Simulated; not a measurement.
NaSi2H2F: results and run times by method

NaSi2H2F (SMILES F[SiH]([Na])[SiH]) has 6 atoms, and is taken here as neutral and with spin multiplicity 1. A run at the r²SCAN-D4/def2-SVP level (75 basis functions) needed 6.3 s, on 1 thread of an AMD EPYC (Zen 3).

Neighbour distances: Si–Si 2.26 Å, Na–Si 2.77 Å, Si–F 1.72 Å, Si–H 1.51 Å. Single points, run with an electronic-structure code. Each run used 1 thread of an AMD EPYC (Zen 3).

Method     Basis                    Energy (hartree)  Wall time  Notes
r²SCAN-D4  def2-SVP (75 functions)  −841.83665        6.3 s      no search from other starts
HF         STO-3G (34 functions)    −830.12705        1.0 s

No cost ratio is given, since the runs differ in settings.

The r²SCAN-D4/def2-SVP run was launched with:
    dft run input.yaml --threads 1 --pin off --max-ram 2610MiB --events-out events.jsonl --progress --plain --runs-dir runs

Each time is the wall time of a single run on a host shared with other jobs, which makes it rough. The program was a development build of December 2026, and later builds may differ in speed. Unless noted, its times include a search for a lower state from other starts. Results belong to these settings; their convergence is not shown here.
